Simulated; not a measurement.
# The cost of calculations on BH5SO3

BH5SO3 (SMILES O[BH2-][S+](O)O) has 10 atoms, and is taken here as neutral and with spin multiplicity 1. A run at the MP2/def2-TZVPP level (236 basis functions) finished in 4.2 s, on 2 threads of an Arm Neoverse V2. Every run below took under ten seconds.

Neighbour distances include: S–O 1.60 to 1.64 Å, B–S 2.06 Å, B–O 1.45 Å, O–H 0.96 to 1.01 Å. Single points, run with an electronic-structure code. Each run used 2 threads of an Arm Neoverse V2.

| Method | Basis | Energy (hartree) | Correlation energy (hartree) | HOMO–LUMO gap (eV) | Dipole (D) | Wall time | Notes |
| --- | --- | --- | --- | --- | --- | --- | --- |
| PBE0 | def2-TZVPD (248 functions) | −651.44203 | – | 7.05 | 2.02 | 8.1 s | also forces |
| MP2 | def2-TZVPP (236 functions) | −650.86208 | −1.03981 | – | – | 4.2 s | 9 frozen orbitals |
| CCSD(T) | def2-SVP (99 functions) | −650.22211 | −0.87127 | – | – | 6.9 s | 9 frozen orbitals |

No ratio to PBE0/def2-TZVPD is drawn for MP2/def2-TZVPP or CCSD(T)/def2-SVP, since the runs differ in settings.

Another geometry was used too. Neighbour distances include: S–O 1.62 to 1.63 Å, B–S 2.23 Å, B–O 1.37 Å, O–H 0.96 to 0.97 Å. Single point, run with an electronic-structure code. Settings: def2-SVP (99 functions); no search from other starts. r²SCAN-D4 took 1.6 s on 2 threads of an Arm Neoverse V2. Result: energy −651.22468 hartree, HOMO–LUMO gap 5.06 eV.

The MP2/def2-TZVPP run was launched with `dft run input.yaml --threads 2 --pin off --max-ram 5220MiB --events-out events.jsonl --progress --plain --runs-dir runs`.

Times are wall-clock times, each measured once on a shared host, where other jobs can slow it. The program was a development build of December 2026, and later builds may differ in speed. Unless noted, its times include a search for a lower state from other starts. The results hold for the settings shown, and need not be converged.
